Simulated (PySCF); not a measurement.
The cost of calculations on C6H13FO2

C6H13FO2 (SMILES COC(C)(C)COCF) has 22 atoms, and is taken here as neutral and with spin multiplicity 1. An NMR calculation at the mPW1PW91/6-31G* level (152 basis functions) needed 39 s in PySCF, on 1 thread of an Arm Neoverse N1. Every run below took under a minute.

Neighbour distances: C–F 1.38 Å, C–O 1.36 to 1.42 Å, C–C 1.53 to 1.54 Å, C–H 1.08 to 1.10 Å. NMR calculations, run with PySCF 2.14.0 (with in-house routines). Settings: density fitting. Hardware for each run: 1 thread of an Arm Neoverse N1.

Method    Basis                     Mean C shielding (ppm)  Mean H shielding (ppm)  HOMO–LUMO gap (eV)  Wall time
OLYP      def2-SVP (191 functions)  133.3                   29.04                   6.55                47 s
mPW1PW91  6-31G* (152 functions)    138.1                   29.60                   9.89                39 s

No ratio is drawn from the two times, since the runs differ in settings.

Times are wall-clock times, each measured once on a host shared with other jobs, which makes it rough. Results belong to these settings; their convergence is not shown here.
